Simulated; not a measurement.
# How long does r²SCAN take for CoNi16Si14?

The system is a supercell of composition CoNi16Si14. A run at the r²SCAN level (31 atoms, 3×2×3 k mesh) took 81 s, on 8 threads of an AMD EPYC 9R45 (Zen 5). Every run below took under five minutes.

Cell: 31 atoms, edges of 8.324 Å, angles of 103.8°, 131.8° and 95.5°, 12.61 Å³ per atom. Single points with forces, run with an electronic-structure code. Settings: a 3×2×3 k mesh; spin-polarised. Each run used 8 threads of an AMD EPYC 9R45 (Zen 5).
- LDA (plane waves to 420 eV with PAW (an earlier set)): 33 s; no gap, largest force 0.249 eV/Å, net moment 2.28 μB
- PBEsol (plane waves to 420 eV with PAW (an earlier set)): 32 s; no gap, largest force 0.095 eV/Å, net moment 2.43 μB
- r²SCAN (plane waves to 500 eV with PAW (an earlier set)): 81 s; no gap, largest force 0.321 eV/Å, net moment 2.71 μB

No ratio to LDA is drawn for r²SCAN, since the runs differ in settings.

The r²SCAN run was launched with `dft run input.yaml --threads 8 --pin off --max-ram 19783MiB --backend cpu --events-out ev --progress --plain --runs-dir out`.

Times are wall-clock times, each measured once on a shared host, where other jobs can slow it. The program was a development build of December 2026, and later builds may differ in speed. With spin, its times can include a search for a lower state. Some runs may not have reached the lowest state. The results hold for the settings shown, and need not be converged.
